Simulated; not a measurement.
# Be31Se32: results and run times by method

The system is a supercell of composition Be31Se32 with a charge of −2 per cell. A run at the HSE06 level (63 atoms, 1×1×1 shifted k mesh) needed 25 s, on one NVIDIA GB300 GPU and 8 threads of an Arm Neoverse V2. Every run below took under a minute.

Cell: 63 atoms, edges of 10.258 Å, angles of 90°, 17.13 Å³ per atom. Single point with forces, populations and analysis of states, run with an electronic-structure code. Settings: plane waves to 420 eV with PAW; a 1×1×1 shifted k mesh; no spin polarisation; symmetry off. HSE06 took 25 s on one NVIDIA GB300 GPU and 8 threads of an Arm Neoverse V2. Result: gap 3.26 eV, largest force 0.141 eV/Å.

Starting cell: 63 atoms, edges of 10.258 Å, angles of 90°, 17.13 Å³ per atom. Its atoms' positions may differ from those above. Relaxation of the atoms, computed with an electronic-structure code. Further output: populations. Settings: plane waves to 420 eV with PAW; a 1×1×1 shifted k mesh; no spin polarisation; symmetry off. PBEsol took 4.5 s on one NVIDIA GB300 GPU and 8 threads of an Arm Neoverse V2. Result: gap 2.79 eV.

The HSE06 run was launched with `dft run in.yaml --threads 8 --pin off --max-ram 118750MiB --runs-dir r --events-out ev --progress --plain --backend cuda --devices 0,`.

Times are wall-clock times, each measured once on a shared host, where other jobs can slow it. Other jobs may have used the GPU too. The times of the program are those of a development build of December 2026. Gaps lie between the cell's highest filled and lowest empty level on the k mesh. The results hold for the settings shown, and need not be converged.
